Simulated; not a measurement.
# C4H5AlF3N at 2 levels of theory: results, times and hardware

C4H5AlF3N has 14 atoms, and is taken here as neutral and with spin multiplicity 1. A run at the r²SCAN-D4/def2-SVP level (155 basis functions) needed 6.0 s, on 2 threads of an Intel Xeon at 2.5 GHz (Skylake/Cascade Lake). Every run below took under ten seconds.

Neighbour distances include: Al–F 1.97 Å, Al–C 2.01 to 2.05 Å, C–F 1.32 to 1.46 Å, C–N 1.15 Å. Single points, run with an electronic-structure code. Each one ran with 2 threads of an Intel Xeon at 2.5 GHz (Skylake/Cascade Lake).

| Method | Basis | Energy (hartree) | HOMO–LUMO gap (eV) | Wall time | Notes |
| --- | --- | --- | --- | --- | --- |
| r²SCAN-D4 | def2-SVP (155 functions) | −751.41175 | 6.27 | 6.0 s | no search from other starts |
| HF | STO-3G (54 functions) | −739.45088 | – | 1.1 s |  |

No ratio is drawn from the two times, since the runs differ in settings.

The r²SCAN-D4/def2-SVP run was launched with `dft run input.yaml --threads 2 --pin off --max-ram 5220MiB --events-out events.jsonl --progress --plain --runs-dir runs`.

Times are wall-clock times, each measured once on a host shared with other jobs, which makes it rough. The times of the program are those of a development build of December 2026. Unless noted, its times include a search for a lower state from other starts. Results belong to these settings; their convergence is not shown here.
